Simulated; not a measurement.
# How long does CCSD(T) take for BSiNH?

BSiNH has 4 atoms, and is taken here as neutral and with spin multiplicity 6, which need not be its ground state. A run at the CCSD(T)/def2-QZVPP level (214 basis functions) needed 59 s, on 4 threads of an Arm Neoverse V1.

Neighbour distances: B–Si 1.93 Å, B–N 1.32 Å, Si–H 1.48 Å. Single points, computed with an electronic-structure code.

| Method | Basis | Energy (hartree) | Correlation energy (hartree) | Wall time | Hardware | Notes |
| --- | --- | --- | --- | --- | --- | --- |
| PBE | cc-pVDZ (51 functions) | −369.08646 | – | 6.0 s | 1 thread, Arm Neoverse V2 | unrestricted |
| B97M-V | cc-pVDZ (51 functions) | −369.27440 | – | 12 s | 1 thread, Arm Neoverse V2 | unrestricted |
| r²SCAN | cc-pVDZ (51 functions) | −369.27807 | – | 6.0 s | 1 thread, Arm Neoverse V2 | unrestricted |
| HF | cc-pVDZ (51 functions) | −368.40267 | – | 0.84 s | 1 thread, Arm Neoverse V2 | unrestricted |
| B3LYP | cc-pVDZ (51 functions) | −369.36217 | – | 2.0 s | 1 thread, Arm Neoverse V2 | unrestricted |
| PBE0 | cc-pVDZ (51 functions) | −369.12981 | – | 1.9 s | 1 thread, Arm Neoverse V2 | unrestricted |
| ωB97M-V | cc-pVDZ (51 functions) | −369.28911 | – | 8.0 s | 1 thread, Arm Neoverse V2 | unrestricted |
| B2PLYP | cc-pVDZ (51 functions) | −369.13290 | – | 2.5 s | 1 thread, Arm Neoverse V2 | 7 frozen orbitals; unrestricted |
| MP2 | cc-pVDZ (51 functions) | −369.18267 | −0.21232 | 1.6 s | 1 thread, Arm Neoverse V2 | 7 frozen orbitals; restricted open-shell; scalar-relativistic; also forces |
| RPA@PBE | cc-pVDZ (51 functions) | −368.79770 | −0.42059 | 9.0 s | 1 thread, Arm Neoverse V2 | 7 frozen orbitals; unrestricted |
| CCSD(T) | cc-pVDZ (51 functions) | −368.65529 | −0.25262 | 5.0 s | 1 thread, Arm Neoverse V2 | 7 frozen orbitals; unrestricted |
| CCSD(T) | def2-TZVPP (118 functions) | −368.74974 | −0.31518 | 34 s | 1 × NVIDIA H100 + 2 threads, AMD EPYC 7R13 (Zen 3) | 7 frozen orbitals; unrestricted |
| CCSD(T) | def2-QZVPP (214 functions) | −368.78145 | −0.33487 | 59 s | 4 threads, Arm Neoverse V1 | 7 frozen orbitals; unrestricted |
| CCSDT(Q) | cc-pVDZ (51 functions) | −368.65724 | −0.25457 | 51 s | 1 thread, Arm Neoverse V2 | 7 frozen orbitals; unrestricted |

No ratio to PBE/cc-pVDZ is drawn for the higher levels, because of different hardware or settings or searches for a lower state. CCSDT(Q)/cc-pVDZ lies 1.95 millihartree below CCSD(T)/cc-pVDZ.

The CCSD(T)/def2-QZVPP run was launched with `dft run in.yaml --threads 4 --pin off --events-out ev --progress --plain --max-ram 9574MiB`.

Times are wall-clock times, each measured once on a host shared with other jobs, which makes it rough. Other jobs may have used the GPU too. The program was a development build of December 2026, and later builds may differ in speed. Unless noted, its times include a search for a lower state from other starts. The results hold for the settings shown, and need not be converged.
